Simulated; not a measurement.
# Si2H3Cl: results and run times by method

Si2H3Cl has 6 atoms, and is taken here as neutral and with spin multiplicity 1. A run at the CCSD(T)/def2-TZVPP level (168 basis functions) needed 27 s, on 2 threads of an Arm Neoverse V1.

Neighbour distances: Si–Cl 2.05 Å, Si–Si 2.22 Å, Si–H 1.49 to 1.73 Å. Single points, run with an electronic-structure code. Settings: def2-TZVPP (168 functions). Hardware for each run: 2 threads of an Arm Neoverse V1.
- PBE-D4: 2.4 s; energy −1040.51821 hartree
- r²SCAN-D4: 5.5 s; energy −1040.91436 hartree
- B3LYP-D4: 3.8 s; energy −1041.06419 hartree
- PBE0-D4: 3.5 s; energy −1040.60679 hartree, HOMO–LUMO gap 5.17 eV
- ωB97M-V: 11 s; energy −1040.92776 hartree
- CCSD(T) (15 frozen orbitals): 27 s; energy −1039.60941 hartree, correlation energy −0.49956 hartree

No ratio to PBE-D4 is drawn for the higher levels, because of possibly different loads on the hosts.

The CCSD(T) run was launched with `dft run in.yaml --threads 2 --pin off --events-out ev --progress --plain --max-ram 4352MiB`.

Times are wall-clock times, each measured once on a shared host, where other jobs can slow it. The program was a development build of December 2026, and later builds may differ in speed. Unless noted, its times include a search for a lower state from other starts. The results hold for the settings shown, and need not be converged.
